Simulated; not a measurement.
# GeAs: results and run times by method

GeAs has 2 atoms, and is taken here with a charge of −1 and with spin multiplicity 5, which need not be its ground state. A run at the CCSDT(Q)/aug-cc-pVDZ level (72 basis functions) took 3.3 min, on 1 thread of an Intel Xeon at 2.5 GHz.

Neighbour distances: Ge–As 2.36 Å. Single points, run with an electronic-structure code.

| Method | Basis | Energy (hartree) | Correlation energy (hartree) | Wall time | Hardware | Notes |
| --- | --- | --- | --- | --- | --- | --- |
| PBE | aug-cc-pVDZ (72 functions) | −4312.11515 | – | 37 s | 1 thread, Intel Xeon at 2.5 GHz | unrestricted |
| r²SCAN | aug-cc-pVDZ (72 functions) | −4312.74536 | – | 69 s | 1 thread, Intel Xeon at 2.5 GHz | unrestricted |
| HF | aug-cc-pVDZ (72 functions) | −4309.49161 | – | 20 s | 1 thread, Intel Xeon at 2.5 GHz | unrestricted |
| B3LYP | aug-cc-pVDZ (72 functions) | −4312.85049 | – | 21 s | 1 thread, Intel Xeon at 2.5 GHz | unrestricted |
| PBE0 | aug-cc-pVDZ (72 functions) | −4312.23559 | – | 12 s | 1 thread, Intel Xeon at 2.5 GHz | unrestricted |
| ωB97M-V | aug-cc-pVDZ (72 functions) | −4312.53018 | – | 61 s | 1 thread, Intel Xeon at 2.5 GHz | unrestricted |
| PBE-QIDH | aug-cc-pVDZ (72 functions) | −4311.46729 | – | 28 s | 1 thread, Intel Xeon at 2.5 GHz | 28 frozen orbitals; unrestricted |
| MP2 | aug-cc-pVDZ (72 functions) | −4309.62348 | −0.14125 | 63 s | 1 thread, Intel Xeon at 2.5 GHz | 28 frozen orbitals; restricted open-shell |
| RPA@PBE | aug-cc-pVDZ (72 functions) | −4309.72535 | −0.26374 | 61 s | 1 thread, Intel Xeon at 2.5 GHz | 28 frozen orbitals; unrestricted |
| FIC-NEVPT4(SD)(6,6) | STO-3G (36 functions) | −4260.79356 | – | 24 s | 1 thread, Intel Xeon at 2.5 GHz | frozen core; restricted open-shell |
| CCSD(T) | aug-cc-pVDZ (72 functions) | −4309.65700 | −0.16539 | 2.2 min | 1 thread, Intel Xeon at 2.5 GHz | 28 frozen orbitals; unrestricted |
| CCSD(T) | aug-cc-pVTZ (118 functions) | −4309.83479 | −0.20362 | 9.0 s | 1 × NVIDIA H100 + 2 threads, AMD EPYC 7R13 (Zen 3) | 28 frozen orbitals; unrestricted; also forces |
| CCSDT(Q) | aug-cc-pVDZ (72 functions) | −4309.65867 | −0.16706 | 3.3 min | 1 thread, Intel Xeon at 2.5 GHz | 28 frozen orbitals; unrestricted |

No ratio to PBE/aug-cc-pVDZ is drawn for the higher levels, because of different hardware or settings or searches for a lower state. The highest filled level lies above zero in at least one run, where the extra charge is then held only by the finite basis. CCSDT(Q)/aug-cc-pVDZ lies 1.67 millihartree below CCSD(T)/aug-cc-pVDZ. A busy host probably lengthened the runs of MP2/aug-cc-pVDZ and FIC-NEVPT4(SD)(6,6)/STO-3G.

The CCSDT(Q)/aug-cc-pVDZ run was launched with `dft run in.yaml --threads 1 --pin off --events-out ev --progress --plain --max-ram 2393MiB`.

Each time is the wall time of a single run on a shared host, where other jobs can slow it. Other jobs may have used the GPU too. The program was a development build of December 2026, and later builds may differ in speed. Unless noted, its times include a search for a lower state from other starts. The results hold for the settings shown, and need not be converged.
